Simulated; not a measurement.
# GaSi2H2OCl: results and run times by method

GaSi2H2OCl has 7 atoms, and is taken here as neutral and with spin multiplicity 1. A run at the r²SCAN-D4/def2-SVP level (110 basis functions) took 1.4 s, on 2 threads of an Intel Xeon 6975P-C (Granite Rapids). Every run below took under ten seconds.

Neighbour distances include: Ga–O 1.81 Å, Si–Cl 2.14 Å, Si–Si 2.25 Å, Si–O 1.61 Å. Single points, computed with an electronic-structure code. Each one ran with 2 threads of an Intel Xeon 6975P-C (Granite Rapids).
- r²SCAN-D4 (def2-SVP, 110 functions; no search from other starts): 1.4 s; energy −3039.75374 hartree, HOMO–LUMO gap 1.65 eV
- HF (STO-3G, 52 functions): 1.3 s; energy −3001.64784 hartree

No ratio is drawn from the two times, since the runs differ in settings.

The r²SCAN-D4/def2-SVP run was launched with `dft run input.yaml --threads 2 --pin off --max-ram 4350MiB --events-out events.jsonl --progress --plain --runs-dir runs`.

Times are wall-clock times, each measured once on a shared host, where other jobs can slow it. The times of the program are those of a development build of December 2026. Unless noted, its times include a search for a lower state from other starts. Results belong to these settings; their convergence is not shown here.
